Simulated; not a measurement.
# CH3BeClGe at 2 levels of theory: results, times and hardware

CH3BeClGe has 7 atoms, and is taken here as neutral and with spin multiplicity 1. A run at the r²SCAN-D4/def2-SVP level (88 basis functions) took 1.5 s, on 2 threads of an Arm Neoverse V2. Every run below took under ten seconds.

Neighbour distances include: Ge–C 1.84 Å, Be–Ge 2.46 Å, C–Cl 1.73 Å, Be–Cl 2.02 Å. Single points, run with an electronic-structure code. Each one ran with 2 threads of an Arm Neoverse V2.

| Method | Basis | Energy (hartree) | Wall time | Notes |
| --- | --- | --- | --- | --- |
| r²SCAN-D4 | def2-SVP (88 functions) | −2591.24875 | 1.5 s | no search from other starts |
| HF | STO-3G (40 functions) | −2559.81849 | 0.16 s |  |

No cost ratio is given, since the runs differ in settings.

The r²SCAN-D4/def2-SVP run was launched with `dft run input.yaml --threads 2 --pin off --max-ram 4350MiB --events-out events.jsonl --progress --plain --runs-dir runs`.

Each time is the wall time of a single run on a shared host, where other jobs can slow it. The times of the program are those of a development build of December 2026. Unless noted, its times include a search for a lower state from other starts. The results hold for the settings shown, and need not be converged.
